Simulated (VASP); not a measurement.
# BaCdS2 at 3 levels of theory: results, times and hardware

The system is a crystal of composition BaCdS2. A run at the HSE06 level (4 atoms, 4×4×2 k mesh) needed 18 min in VASP, with 1 MPI rank on an AMD EPYC 7R13 (Zen 3).

Cell: 4 atoms, space group P4/mmm, edges of 4.276, 4.276 and 6.005 Å, angles of 90°, 27.45 Å³ per atom. Single points with forces and stress, run with VASP 6.6.1. Settings: no spin polarisation.
- PBE (plane waves to 500 eV with PAW (Ba_sv, Cd, S); 6×6×4 mesh): 50 s with 1 MPI rank on an Intel Xeon 6975P-C (Granite Rapids); no gap, pressure 1.4 GPa
- r²SCAN (plane waves to 550 eV with PAW (Ba_sv, Cd, S); 6×6×4 mesh): 3.5 min with 1 MPI rank on an Intel Xeon 6975P-C (Granite Rapids); gap 0.03 eV, pressure 0.7 GPa
- HSE06 (plane waves to 400 eV with PAW (Ba_sv, Cd, S); 4×4×2 mesh; also fields on a grid): 18 min with 1 MPI rank on an AMD EPYC 7R13 (Zen 3); gap 0.50 eV, pressure 0.3 GPa

No ratio to PBE is drawn for r²SCAN or HSE06, since the runs differ in hardware or settings. The times of r²SCAN and HSE06 include a first step with PBE, which took 57 s and 24 s.

Each step of the HSE06 run was launched with `mpirun -np 1 vasp_std > vasp.out`.

Times are wall-clock times, each measured once on a shared host, where other jobs can slow it. Gaps are read on the k mesh, which can miss the band edges. Results belong to these settings; their convergence is not shown here.
